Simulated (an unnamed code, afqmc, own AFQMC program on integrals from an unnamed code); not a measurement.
# Timings for YOCl: PBE, CCSDT(Q) and more

YOCl has 3 atoms, and is taken here as neutral and with spin multiplicity 1. A run at the CCSDT(Q)/def2-TZVP level (108 basis functions) needed 3.0 min in the unnamed code, on one NVIDIA H100 GPU and 1 thread of an AMD EPYC 7R13 (Zen 3).

Neighbour distances: Y–Cl 2.43 Å, Y–O 2.05 Å. Single points, run with the unnamed code. Settings: core potential.

| Method | Basis | Energy (hartree) | Correlation energy (hartree) | Wall time | Hardware | Notes |
| --- | --- | --- | --- | --- | --- | --- |
| PBE | def2-TZVP (108 functions) | −573.62088 | – | 12 s | 1 thread, AMD EPYC 7R13 (Zen 3) | unrestricted |
| r²SCAN | def2-TZVP (108 functions) | −573.82399 | – | 6.0 s | 1 thread, AMD EPYC 7R13 (Zen 3) | unrestricted |
| HF | def2-TZVP (108 functions) | −572.37396 | – | 5.5 s | 1 × NVIDIA H100 + 1 thread, AMD EPYC 7R13 (Zen 3) | unrestricted |
| B3LYP | def2-TZVP (108 functions) | −573.89908 | – | 3.3 s | 1 thread, AMD EPYC 7R13 (Zen 3) | unrestricted |
| PBE0 | def2-TZVP (108 functions) | −573.62342 | – | 3.2 s | 1 thread, AMD EPYC 7R13 (Zen 3) | unrestricted |
| ωB97M-V | def2-TZVP (108 functions) | −573.74821 | – | 12 s | 1 thread, AMD EPYC 7R13 (Zen 3) | unrestricted |
| B2PLYP | def2-TZVP (108 functions) | −573.56616 | – | 8.5 s | 1 thread, AMD EPYC 7R13 (Zen 3) | 10 frozen orbitals; unrestricted |
| CCSD(T) | def2-TZVPP (129 functions) | −572.90411 | −0.55195 | 2.9 s | 1 × NVIDIA H100 + 1 thread, AMD EPYC 7R13 (Zen 3) | 10 frozen orbitals |
| CCSD(T) | def2-QZVPP (208 functions) | −572.96494 | −0.59394 | 3.5 s | 1 × NVIDIA H100 + 1 thread, AMD EPYC 7R13 (Zen 3) | 10 frozen orbitals |
| CCSDT(Q) | def2-TZVP (108 functions) | −572.89757 | −0.54818 | 3.0 min | 1 × NVIDIA H100 + 1 thread, AMD EPYC 7R13 (Zen 3) | 10 frozen orbitals; unrestricted |

No ratio to PBE/def2-TZVP is drawn for the higher levels, because of different hardware or settings or searches for a lower state. Some correlated runs don't start from the lowest Hartree–Fock determinant. ⟨S²⟩ of the unrestricted determinant reaches 1.01, against 0.00 for a pure spin state.

The geometry is the same as above. Single point, computed with afqmc (an in-house AFQMC program). Settings: def2-TZVP (108 functions); 16 correlated electrons; integrals made beforehand. AFQMC/HF (phaseless, with the HF trial state; statistical error 1.91 millihartree) result: energy −572.90231 hartree.

The CCSDT(Q)/def2-TZVP run was launched with `dft run in.yaml --threads 1 --pin off --events-out ev --progress --plain --max-ram 16896MiB --backend cuda --devices 0, --max-vram 18GiB`.

Times are wall-clock times, each measured once on a host shared with other jobs, which makes it rough. Other jobs may have used the GPU too. The unnamed code was a development build of December 2026, and later builds may differ in speed. Unless noted, its times include a search for a lower state from other starts. The results hold for the settings shown, and need not be converged.
